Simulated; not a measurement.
# The cost of calculations on SnSiH6O4

SnSiH6O4 (SMILES O[Si](O)(O)[O][SnH3]) has 12 atoms, and is taken here as neutral and with spin multiplicity 1. A run at the CCSD(T)/def2-SVP level (130 basis functions) finished in 27 s, on 4 threads of an Arm Neoverse V1. Every run below took under a minute.

Neighbour distances: Sn–O 1.97 Å, Si–O 1.61 to 1.64 Å, Sn–H 1.70 Å, O–H 0.96 Å. Single points, run with an electronic-structure code. Settings: core potential. Each run used 4 threads of an Arm Neoverse V1.

| Method | Basis | Energy (hartree) | Correlation energy (hartree) | HOMO–LUMO gap (eV) | Dipole (D) | Wall time | Notes |
| --- | --- | --- | --- | --- | --- | --- | --- |
| LDA | def2-TZVPP (300 functions) | −805.00378 | – | 5.52 | – | 2.1 s |  |
| revPBE-D4 | def2-TZVPP (300 functions) | −808.56435 | – | 5.63 | – | 3.3 s |  |
| B97M-V | def2-TZVPP (300 functions) | −808.51292 | – | 6.23 | – | 15 s |  |
| r²SCAN-D4 | def2-TZVPP (300 functions) | −808.58516 | – | 6.37 | 0.91 | 8.5 s | also forces |
| HSE06-D4 | def2-TZVPP (300 functions) | −808.21465 | – | 7.21 | – | 6.5 s |  |
| PBE0-D4 | def2-TZVPP (300 functions) | −808.23694 | – | 7.98 | – | 6.0 s |  |
| r²SCANh-D4 | def2-TZVPP (300 functions) | −808.55405 | – | 7.24 | – | 9.5 s |  |
| PBE-QIDH | def2-TZVPP (300 functions) | −807.91951 | – | – | – | 12 s | 13 frozen orbitals |
| MP2 | def2-TZVPP (300 functions) | −807.01942 | −1.40076 | – | – | 7.5 s | 13 frozen orbitals |
| RPA@PBE | def2-TZVPP (300 functions) | −807.65590 | −2.12494 | – | – | 15 s | 13 frozen orbitals |
| CCSD(T) | def2-SVP (130 functions) | −806.10042 | −1.00646 | – | – | 27 s | 13 frozen orbitals |

With matching settings and hardware, PBE-QIDH/def2-TZVPP took about 5.6 times as long as LDA/def2-TZVPP, MP2/def2-TZVPP about 3.6 times and RPA@PBE/def2-TZVPP about 7.0 times. No ratio to LDA/def2-TZVPP is drawn for r²SCAN-D4/def2-TZVPP or CCSD(T)/def2-SVP, since the runs differ in settings.

The CCSD(T)/def2-SVP run was launched with `dft run in.yaml --threads 4 --pin off --events-out ev --progress --plain --max-ram 11315MiB`.

Times are wall-clock times, each measured once on a host shared with other jobs, which makes it rough. The program was a development build of December 2026, and later builds may differ in speed. Unless noted, its times include a search for a lower state from other starts. The results hold for the settings shown, and need not be converged.
